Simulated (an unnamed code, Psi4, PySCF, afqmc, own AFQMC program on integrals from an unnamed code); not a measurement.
Timings for OsO4

OsO4 (SMILES [O]=[Os](=[O])(=[O])=[O]) has 5 atoms, and is taken here as neutral and with spin multiplicity 1.

Neighbour distances: Os–O 1.69 Å. Single points, run with the unnamed code. Settings: core potential.

Method      Basis                       Energy (hartree)  Correlation energy (hartree)  HOMO–LUMO gap (eV)  Wall time  Hardware                                            Notes
BLYP-D4     def2-TZVPP (180 functions)  −391.78988        –                             4.23                1.3 s      4 threads, Arm Neoverse V1
revPBE-D4   def2-TZVPP (180 functions)  −391.82239        –                             4.27                1.2 s      4 threads, Arm Neoverse V1
B97M-V      def2-TZVPP (180 functions)  −391.67748        –                             4.66                5.5 s      4 threads, Arm Neoverse V1
r²SCAN-D4   def2-TZVPP (180 functions)  −391.70536        –                             4.57                3.5 s      4 threads, Arm Neoverse V1                          also forces
HF          def2-SVP (88 functions)     −388.84509        –                             13.22               3.3 s      1 thread, Arm Neoverse V1
HSE06-D4    def2-TZVPP (180 functions)  −391.41536        –                             5.62                2.1 s      4 threads, Arm Neoverse V1
PBE0-D4     def2-TZVPP (180 functions)  −391.42682        –                             6.40                1.9 s      4 threads, Arm Neoverse V1
r²SCAN0-D4  def2-TZVPP (180 functions)  −391.51919        –                             6.61                3.7 s      4 threads, Arm Neoverse V1
PBE-QIDH    def2-TZVPP (180 functions)  −391.28190        –                             –                   3.7 s      4 threads, Arm Neoverse V1                          4 frozen orbitals
MP2         def2-QZVPP (316 functions)  −391.20209        −1.89562                      –                   11 s       4 threads, Arm Neoverse V1                          4 frozen orbitals
RPA@PBE     def2-TZVPP (180 functions)  −391.48447        −2.28719                      –                   6.0 s      4 threads, Arm Neoverse V1                          4 frozen orbitals
CCSD(T)     def2-TZVPP (180 functions)  −390.96485        −1.67440                      –                   20 s       4 threads, Arm Neoverse V1                          4 frozen orbitals
CCSD(T)     def2-QZVPP (316 functions)  −391.11906        −1.81259                      –                   12 s       1 × NVIDIA H100 + 2 threads, AMD EPYC 7R13 (Zen 3)  4 frozen orbitals

On like hardware and at like settings, PBE-QIDH/def2-TZVPP took about 2.8 times as long as BLYP-D4/def2-TZVPP, RPA@PBE/def2-TZVPP about 4.6 times and CCSD(T)/def2-TZVPP about 15 times. No ratio to BLYP-D4/def2-TZVPP is drawn for r²SCAN-D4/def2-TZVPP, MP2/def2-QZVPP or CCSD(T)/def2-QZVPP, since the runs differ in hardware or settings. MP2/def2-QZVPP gives 105 % of the correlation energy of CCSD(T)/def2-QZVPP.

Neighbour distances: Os–O 1.69 Å. Single point, run with afqmc (an in-house AFQMC program). Settings: def2-TZVP (164 functions); unrestricted; 32 correlated electrons; integrals made beforehand. AFQMC/HF (phaseless, with the HF trial state; statistical error 3.46 millihartree) result: energy −390.68529 hartree.

Neighbour distances: Os–O 1.69 Å. Single points, computed with Psi4 1.11. Settings: def2-SVP (88 functions); core potential.

Method      Energy (hartree)  Correlation energy (hartree)  HOMO–LUMO gap (eV)  Notes
BLYP        −391.37563        –                             4.22
r²SCAN      −391.29124        –                             4.53
HF          −388.84508        –                             13.22               also forces
ωB97X-V     −391.16718        –                             10.81
DSD-PBEP86  −390.58355        –                             –                   4 frozen orbitals; density fitting for correlation
MP2         −390.25793        −1.41284                      –                   4 frozen orbitals
MP3         −389.96129        −1.11621                      –                   4 frozen orbitals
CCSD(T)     −390.15788        −1.31280                      –                   4 frozen orbitals

MP2 gives 108 % of the correlation energy of CCSD(T).

The geometry is the same as just above. Single points, computed with PySCF 2.14.0. Settings: def2-SVP (88 functions); core potential.

Method   Energy (hartree)  Correlation energy (hartree)  HOMO–LUMO gap (eV)  Notes
PBE      −391.16719        –                             4.27
r²SCAN   −391.29109        –                             4.53
HF       −388.84509        –                             13.22               also forces
B3LYP    −391.37254        –                             5.90
B2PLYP   −390.95957        –                             –                   4 frozen orbitals
CCSD(T)  −390.15789        −1.31280                      –                   4 frozen orbitals

The AFQMC/HF/def2-TZVP run was launched with:
    afqmc ham --method phaseless --trial hf --walkers 600 --populations 10 --least-time 40 --time-step 0.005 --steps-per-block 20 --equilibration-blocks 112 --max-blocks 4000 --target-error 0.0017000000000000001 --factor-cut 1e-05 --start spin_pure --seed 706 --taylor-order 6

Each time is the wall time of a single run on a host shared with other jobs, which makes it rough. Other jobs may have used the GPU too. The times of the unnamed code are those of a development build of December 2026. Unless noted, its times include a search for a lower state from other starts. Results belong to these settings; their convergence is not shown here.
